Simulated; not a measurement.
How long does HSE06 take for LiTlSe2?

The system is a crystal of composition LiTlSe2. A run at the HSE06 level (8 atoms, 4×4×4 k mesh) needed 98 s, on one NVIDIA H100 GPU and 2 threads of an AMD EPYC 7R13 (Zen 3). Every run below took under five minutes.

Cell: 8 atoms, space group I-42d, edges of 7.386 Å, angles of 131.9°, 131.9° and 70.3°, 27.32 Å³ per atom. Single points with forces, stress and bands on a path, run with an electronic-structure code. Settings: no spin polarisation.

Method  Basis        k mesh  Gap (eV)  Pressure (GPa)  Largest force (eV/Å)  Wall time  Hardware                                            Notes
PBE     PAW, 420 eV  6×6×6   0.89      1.3             0.188                 27 s       2 threads, AMD EPYC 7R13 (Zen 3)
r²SCAN  PAW, 500 eV  6×6×6   1.18      0.0             0.002                 26 s       2 threads, AMD EPYC 7R13 (Zen 3)
HSE06   PAW, 420 eV  4×4×4   1.64      −0.4            0.129                 98 s       1 × NVIDIA H100 + 2 threads, AMD EPYC 7R13 (Zen 3)  also fields on a grid
PBE0    PAW, 420 eV  4×4×4   2.25      −0.5            0.148                 3.1 min    1 × NVIDIA H100 + 2 threads, AMD EPYC 7R13 (Zen 3)

No ratio to PBE is drawn for r²SCAN, HSE06 or PBE0, since the runs differ in hardware or settings.

Starting cell: 8 atoms, space group I-42d, edges of 7.473 Å, angles of 132°, 132° and 70.2°, 28.20 Å³ per atom. Relaxation of cell and atoms, run with an electronic-structure code. Settings: plane waves to 500 eV with PAW; a 6×6×6 k mesh; no spin polarisation. r²SCAN took 96 s on 2 threads of an AMD EPYC 7R13 (Zen 3). Result: relaxed volume 27.32 Å³/atom, gap 1.18 eV.

The r²SCAN (relaxation) run was launched with:
    dft run input.yaml --threads 2 --pin off --max-ram 20275MiB --backend cpu --events-out ev --progress --plain --runs-dir out

Each time is the wall time of a single run on a host shared with other jobs, which makes it rough. Other jobs may have used the GPU too. The program was a development build of December 2026, and later builds may differ in speed. Gaps are read on the k mesh, which can miss the band edges. The results hold for the settings shown, and need not be converged.
